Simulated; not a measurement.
# C2H7O at 12 levels of theory: results, times and hardware

C2H7O has 10 atoms, and is taken here as neutral and with spin multiplicity 2. A run at the CCSD(T)/def2-TZVPP level (191 basis functions) finished in 1.8 min, on 4 threads of an Arm Neoverse V1. Every run below took under five minutes.

Neighbour distances: C–O 1.36 Å, O–H 0.96 Å, C–H 1.08 to 1.09 Å. No bond of normal length joins CH4 and CH3O, which come within 2.25 Å. Single points, computed with an electronic-structure code. Settings: unrestricted. Hardware for each run: 4 threads of an Arm Neoverse V1.

| Method | Basis | Energy (hartree) | Correlation energy (hartree) | Wall time | Notes |
| --- | --- | --- | --- | --- | --- |
| LDA | def2-TZVPP (191 functions) | −154.30458 | – | 0.80 s |  |
| PBE-D4 | def2-TZVPP (191 functions) | −155.44531 | – | 1.6 s |  |
| B97M-V | def2-TZVPP (191 functions) | −155.61622 | – | 6.0 s |  |
| r²SCAN-D4 | def2-TZVPP (191 functions) | −155.55415 | – | 2.7 s |  |
| HF | STO-3G (22 functions) | −152.63798 | – | 0.10 s |  |
| B3LYP-D4 | def2-TZVPP (191 functions) | −155.66110 | – | 2.0 s |  |
| PBE0-D4 | def2-TZVPP (191 functions) | −155.46110 | – | 2.0 s |  |
| ωB97M-V | def2-TZVPP (191 functions) | −155.55574 | – | 5.5 s |  |
| PBE-QIDH | def2-TZVPP (191 functions) | −155.43586 | – | 3.0 s | 3 frozen orbitals |
| MP2 | def2-QZVPP (381 functions) | −155.32443 | −0.63433 | 11 s | 3 frozen orbitals |
| RPA@PBE | def2-TZVPP (191 functions) | −155.65372 | −1.00379 | 3.1 s | 3 frozen orbitals |
| CCSD(T) | def2-TZVPP (191 functions) | −155.33348 | −0.65144 | 1.8 min | 3 frozen orbitals |

No ratio to PBE-D4/def2-TZVPP is drawn for the higher levels, because of different settings or searches for a lower state.

The CCSD(T)/def2-TZVPP run was launched with `dft run in.yaml --threads 4 --pin off --events-out ev --progress --plain --max-ram 9574MiB`.

Each time is the wall time of a single run on a shared host, where other jobs can slow it. The times of the program are those of a development build of December 2026. Unless noted, its times include a search for a lower state from other starts. Results belong to these settings; their convergence is not shown here.
